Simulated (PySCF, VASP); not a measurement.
# Timings for ZnH2O: G₀W₀@PBE0 and more

The system is ZnH2O in a periodic box. A run at the G₀W₀@PBE0 level (4 atoms, 1×1×1 k mesh) finished in 30 s in PySCF, on 2 threads of an Intel Xeon at 2.7 GHz, building on an earlier run.

Cell: 4 atoms, edges of 10.000, 13.000 and 11.000 Å, angles of 90°. Single points, computed with PySCF 2.14.0. Settings: Gaussian basis pob-tzvp-rev2 (all-electron); a 1×1×1 k mesh; no spin polarisation; integrals read from an earlier run. Each run used 2 threads of an Intel Xeon at 2.7 GHz.
- RPA@PBE (6 frozen bands; time includes a second solve with a finite-size correction): 29 s; correlation energy −7.506 eV/atom
- G₀W₀@PBE0 (6 frozen bands): 30 s; gap 13.77 eV

No ratio is drawn from the two times, because of a start from an earlier run. The 13.77 eV of G₀W₀@PBE0 is a quasiparticle gap; its starting point has 9.10 eV.

The cell is the same as above. Single points with forces and stress, run with VASP 6.6.1. Settings: plane waves to 400 eV with PAW (H_s, O_s, Zn); a 1×1×1 k mesh; no spin polarisation. Each one ran with 1 MPI rank on an Intel Xeon Platinum 8259CL (Cascade Lake).
- PBE-D3(BJ): gap 5.34 eV, largest force 1.983 eV/Å
- r²SCAN0-D3(BJ): gap 8.10 eV, largest force 1.280 eV/Å

The gap is 2.76 eV wider with r²SCAN0-D3(BJ) than with PBE-D3(BJ). The forces show that the atoms are well away from equilibrium.

The G₀W₀@PBE0 run was launched with `OMP_NUM_THREADS=2 python -u run.py > log`.

Each time is the wall time of a single run on a host shared with other jobs, which makes it rough. Gaps lie between the cell's highest filled and lowest empty level on the k mesh. The results hold for the settings shown, and need not be converged.
